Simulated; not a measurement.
# Timings for CH5FSe: PBE, CCSD(T) and more

CH5FSe (SMILES CF.[SeH2]) has 8 atoms, and is taken here as neutral and with spin multiplicity 1. A run at the CCSD(T)/def2-TZVPPD level (219 basis functions) took 21 s, on 4 threads of an Intel Xeon 6975P-C (Granite Rapids).

Neighbour distances: C–F 1.38 Å, Se–H 1.47 Å, C–H 1.09 Å. No bond of normal length joins CH3F and H2Se, which come within 2.36 Å. Single points, run with an electronic-structure code. Each run used 4 threads of an Intel Xeon 6975P-C (Granite Rapids).

| Method | Basis | Energy (hartree) | Correlation energy (hartree) | HOMO–LUMO gap (eV) | Wall time | Notes |
| --- | --- | --- | --- | --- | --- | --- |
| BLYP-D4 | def2-TZVPPD (219 functions) | −2542.56468 | – | – | 0.95 s |  |
| PBE-D4 | def2-TZVPPD (219 functions) | −2542.03974 | – | – | 0.80 s |  |
| B97M-V | def2-TZVPPD (219 functions) | −2542.07990 | – | – | 2.9 s |  |
| r²SCAN-D4 | def2-TZVPPD (219 functions) | −2542.47379 | – | – | 1.3 s |  |
| HF | STO-3G (33 functions) | −2511.86091 | – | – | 0.10 s |  |
| B3LYP-D4 | def2-TZVPPD (219 functions) | −2542.60684 | – | – | 1.2 s |  |
| HSE06-D4 | def2-TZVPPD (219 functions) | −2542.12066 | – | – | 1.1 s |  |
| PBE0-D4 | def2-TZVPPD (219 functions) | −2542.12478 | – | 6.95 | 1.1 s |  |
| B2PLYP | def2-TZVPPD (219 functions) | −2542.08343 | – | – | 2.0 s | 11 frozen orbitals |
| MP2 | def2-QZVPPD (392 functions) | −2541.22504 | −1.06379 | – | 8.0 s | 11 frozen orbitals |
| CCSD(T) | def2-TZVPPD (219 functions) | −2540.88897 | −0.78081 | – | 21 s | 11 frozen orbitals |

At the same numerical settings on the same kind of machine, PBE0-D4/def2-TZVPPD took about 0.40 times as long as B97M-V/def2-TZVPPD, B2PLYP/def2-TZVPPD about 0.72 times and CCSD(T)/def2-TZVPPD about 7.4 times. A ratio under one can come from fewer iterations or a quieter host. No ratio to B97M-V/def2-TZVPPD is drawn for MP2/def2-QZVPPD, since the runs differ in settings.

The CCSD(T)/def2-TZVPPD run was launched with `dft run in.yaml --threads 4 --pin off --events-out ev --progress --plain --max-ram 9574MiB`.

Each time is the wall time of a single run on a shared host, where other jobs can slow it. The times of the program are those of a development build of December 2026. Unless noted, its times include a search for a lower state from other starts. The results hold for the settings shown, and need not be converged.
